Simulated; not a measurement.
How long does CCSD(T) take for C5H7BBrN?

C5H7BBrN (SMILES N#CC1CCB(Br)C1) has 15 atoms, and is taken here as neutral and with spin multiplicity 1. A run at the CCSD(T)/def2-SVP level (165 basis functions) needed 73 s, on 4 threads of an Arm Neoverse V1. Every run below took under five minutes.

Neighbour distances include: B–Br 1.92 Å, C–N 1.16 Å, C–C 1.47 to 1.56 Å, B–C 1.57 Å. Single points, run with an electronic-structure code. Hardware for each run: 4 threads of an Arm Neoverse V1.

Method   Basis                       Energy (hartree)  Correlation energy (hartree)  Wall time  Notes
MP2      def2-TZVPP (363 functions)  −2846.48375       −1.37605                      14 s       16 frozen orbitals
CCSD(T)  def2-SVP (165 functions)    −2845.72666       −1.23306                      73 s       16 frozen orbitals

No ratio is drawn from the two times, since the runs differ in settings.

Another geometry was used too. Neighbour distances include: B–Br 1.86 Å, C–N 1.14 Å, C–C 1.44 to 1.55 Å, B–C 1.58 Å. Single point, computed with an electronic-structure code. Settings: def2-SVP (165 functions); no search from other starts. r²SCAN-D4 took 2.5 s on 4 threads of an Arm Neoverse V1. Result: energy −2847.84884 hartree.

The CCSD(T)/def2-SVP run was launched with:
    dft run input.yaml --threads 4 --pin off --max-ram 7830MiB --events-out events.jsonl --progress --plain --runs-dir runs

Each time is the wall time of a single run on a shared host, where other jobs can slow it. The times of the program are those of a development build of December 2026. Unless noted, its times include a search for a lower state from other starts. Results belong to these settings; their convergence is not shown here.
